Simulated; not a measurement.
# What PBE and MP2 cost for W6Si4

W6Si4 has 10 atoms, and is taken here as neutral and with spin multiplicity 3, which need not be its ground state. A run at the MP2/def2-SVP level (264 basis functions) took 1.8 min, on 4 threads of an Arm Neoverse V2, building on an earlier run. Every run below took under five minutes.

Neighbour distances: W–W 2.36 to 3.87 Å, W–Si 2.34 to 3.41 Å, Si–Si 2.45 to 2.69 Å. Single points, run with an electronic-structure code. Settings: def2-SVP (264 functions); unrestricted; no search from other starts; core potential; started from an earlier run. Each one ran with 4 threads of an Arm Neoverse V2.

| Method | Energy (hartree) | Correlation energy (hartree) | Wall time | Notes |
| --- | --- | --- | --- | --- |
| PBE-D4 | −1559.91654 | – | 36 s |  |
| r²SCAN-D4 | −1560.24533 | – | 1.7 min |  |
| HSE06-D4 | −1559.55600 | – | 71 s |  |
| PBE0-D4 | −1559.57455 | – | 78 s |  |
| PBE-QIDH | −1558.33783 | – | 3.4 min | 20 frozen orbitals |
| MP2 | −1555.77570 | −2.55806 | 1.8 min | 20 frozen orbitals |

No ratio to PBE-D4 is drawn for the higher levels, because of a start from an earlier run. ⟨S²⟩ of the unrestricted determinant reaches 9.15, against 2.00 for a pure spin state.

The MP2 run was launched with `dft run in.yaml --threads 4 --pin off --events-out ev --progress --plain --max-ram 6963MiB`.

Each time is the wall time of a single run on a shared host, where other jobs can slow it. The times of the program are those of a development build of December 2026. The results hold for the settings shown, and need not be converged.
